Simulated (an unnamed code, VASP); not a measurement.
# What PBE and HSE06 cost for CaZrN2

The system is a crystal of composition CaZrN2. A run at the HSE06 level (4 atoms, 6×6×4 k mesh) needed 1.8 h in VASP, with 1 MPI rank on an Intel Xeon (Emerald Rapids).

Cell: 4 atoms, space group P4/mmm, edges of 3.349, 3.349 and 4.621 Å, angles of 90°, 12.96 Å³ per atom. Single points with forces and stress, run with VASP 6.6.1. Settings: a 6×6×4 k mesh; no spin polarisation.

| Method | Basis | Gap (eV) | Pressure (GPa) | Wall time | Hardware | Notes |
| --- | --- | --- | --- | --- | --- | --- |
| PBE | PAW (Ca_sv, N, Zr_sv), 600 eV | none | 1.9 | 27 s | 1 MPI rank, Intel Xeon |  |
| r²SCAN | PAW (Ca_sv, N, Zr_sv), 660 eV | none | 0.9 | 1.9 min | 1 MPI rank, Intel Xeon |  |
| HSE06 | PAW (Ca_sv, N, Zr_sv), 520 eV | none | −1.2 | 1.8 h | 1 MPI rank, Intel Xeon (Emerald Rapids) | also fields on a grid |

No ratio to PBE is drawn for r²SCAN or HSE06, since the runs differ in hardware or settings. The times of r²SCAN and HSE06 include a first step with PBE, which took 26 s and 28 s.

The cell is the same as above. Single points with forces and stress, run with the unnamed code. Settings: no spin polarisation. Each run used 2 threads of an Arm Neoverse N1.

| Method | Basis | k mesh | Gap (eV) | Pressure (GPa) | Notes |
| --- | --- | --- | --- | --- | --- |
| PBE | PAW, 420 eV | 8×8×6 | none | 1.5 | also bands on a path and fields on a grid |
| r²SCAN | PAW, 500 eV | 8×8×6 | none | 0.0 | also bands on a path |
| HSE06 | PAW, 420 eV | 6×6×4 | none | −1.8 |  |

No ratio to PBE is drawn for r²SCAN or HSE06, since the runs differ in settings.

Starting cell: 4 atoms, space group P4/mmm, edges of 3.354, 3.354 and 4.644 Å, angles of 90°, 13.06 Å³ per atom. Relaxation of cell and atoms, computed with the unnamed code. Further output: fields on a grid. Settings: plane waves to 500 eV with PAW; an 8×8×6 k mesh; no spin polarisation; r²SCAN. Result: relaxed volume 12.96 Å³/atom, no gap.

Each step of the HSE06 (VASP) run was launched with `mpirun -np 1 vasp_std > vasp.out`.

Each time is the wall time of a single run on a shared host, where other jobs can slow it. The unnamed code was a development build of December 2026. Results belong to these settings; their convergence is not shown here.
